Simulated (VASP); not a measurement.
# How long does r²SCAN take for Fe?

The system is a crystal of composition Fe. A relaxation of cell and atoms at the r²SCAN level (1 atom, 9×9×8 k mesh) finished in 5.7 min in VASP, with 1 MPI rank on an Intel Xeon Platinum 8259CL (Cascade Lake).

Starting cell: 1 atom, space group P6/mmm, edges of 2.452, 2.452 and 2.291 Å, angles of 90°, 90° and 120°, 11.93 Å³ per atom. Relaxations of cell and atoms, run with VASP 6.6.1. Further output: populations. Settings: plane waves to 600 eV with PAW (Fe); spin-polarised.
- PBE (9×9×8 mesh): 24 s with 1 MPI rank on an Intel Xeon 6975P-C (Granite Rapids); relaxed volume 12.46 Å³/atom, no gap, net moment 2.28 μB
- PBEsol (27×27×24 mesh): 5.7 min with 1 MPI rank on a virtual AMD Turin; relaxed volume 11.80 Å³/atom, no gap, net moment 2.21 μB
- r²SCAN (9×9×8 mesh): 5.7 min with 1 MPI rank on an Intel Xeon Platinum 8259CL (Cascade Lake); relaxed volume 13.14 Å³/atom, no gap, net moment 2.91 μB

No ratio to PBE is drawn for r²SCAN, since the runs differ in hardware and settings. The cell relaxes to 13.14 Å³ per atom with r²SCAN, against 12.46 with PBE. The time of r²SCAN includes a first step with PBE, which took 15 s. A busy host probably lengthened the run of PBEsol.

Each step of the r²SCAN run was launched with `mpirun -np 1 vasp_std > vasp.out`.

Each time is the wall time of a single run on a host shared with other jobs, which makes it rough. Results belong to these settings; their convergence is not shown here.
